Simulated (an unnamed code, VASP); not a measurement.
# Cs2RbP at 2 levels of theory: results, times and hardware

The system is a crystal of composition Cs2RbP. A relaxation of cell and atoms at the r²SCAN+rVV10 level (8 atoms, 6×6×4 k mesh) took 4.9 min in the unnamed code, on 4 threads of an Arm Neoverse V2.

Starting cell: 8 atoms, space group Cmcm, edges of 8.228, 8.228 and 9.132 Å, angles of 90°, 90° and 59.9°, 66.85 Å³ per atom. Relaxation of cell and atoms, computed with the unnamed code. Settings: plane waves to 500 eV with PAW; a 6×6×4 k mesh; no spin polarisation. r²SCAN+rVV10 took 4.9 min on 4 threads of an Arm Neoverse V2. Result: relaxed volume 57.99 Å³/atom, gap 0.02 eV.

The cell is the same as at the start above. Single point with forces, stress and fields on a grid, run with VASP 6.6.1. Settings: plane waves to 500 eV with PAW (Cs_sv, P, Rb_sv); a 4×4×4 k mesh; no spin polarisation; PBEsol, with 1 MPI rank on an Intel Xeon. Result: no gap, pressure 0.0 GPa, largest force 0.019 eV/Å.

The r²SCAN+rVV10 run was launched with `dft run input.yaml --threads 4 --pin off --max-ram 4608MiB --backend cpu --events-out ev --progress --plain --runs-dir out`.

Each time is the wall time of a single run on a host shared with other jobs, which makes it rough. The times of the unnamed code are those of a development build of December 2026. Gaps are read on the k mesh, which can miss the band edges. Results belong to these settings; their convergence is not shown here.
